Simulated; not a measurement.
# CH5GaOTe at 2 levels of theory: results, times and hardware

CH5GaOTe (SMILES [CH3].[OH][Ga][TeH]) has 9 atoms, and is taken here as neutral and with spin multiplicity 3, which need not be its ground state. A run at the r²SCAN-D4/def2-SVP level (111 basis functions) took 3.9 s, on 2 threads of an Arm Neoverse V2.

Neighbour distances include: Ga–Te 2.78 Å, Ga–O 1.73 Å, Te–H 1.64 Å, O–H 0.95 Å. No bond of normal length joins CH3 and GaH2TeO, which come within 2.76 Å. Single points, run with an electronic-structure code. Settings: unrestricted. Hardware for each run: 2 threads of an Arm Neoverse V2.

| Method | Basis | Energy (hartree) | Wall time | Notes |
| --- | --- | --- | --- | --- |
| r²SCAN-D4 | def2-SVP (111 functions) | −2308.83904 | 3.9 s | no search from other starts; core potential |
| HF | STO-3G (60 functions) | −8562.18360 | 13 s |  |

No ratio is drawn from the two times, since the runs differ in settings.

The r²SCAN-D4/def2-SVP run was launched with `dft run input.yaml --threads 2 --pin off --max-ram 4350MiB --events-out events.jsonl --progress --plain --runs-dir runs`.

Times are wall-clock times, each measured once on a shared host, where other jobs can slow it. The program was a development build of December 2026, and later builds may differ in speed. Unless noted, its times include a search for a lower state from other starts. The results hold for the settings shown, and need not be converged.
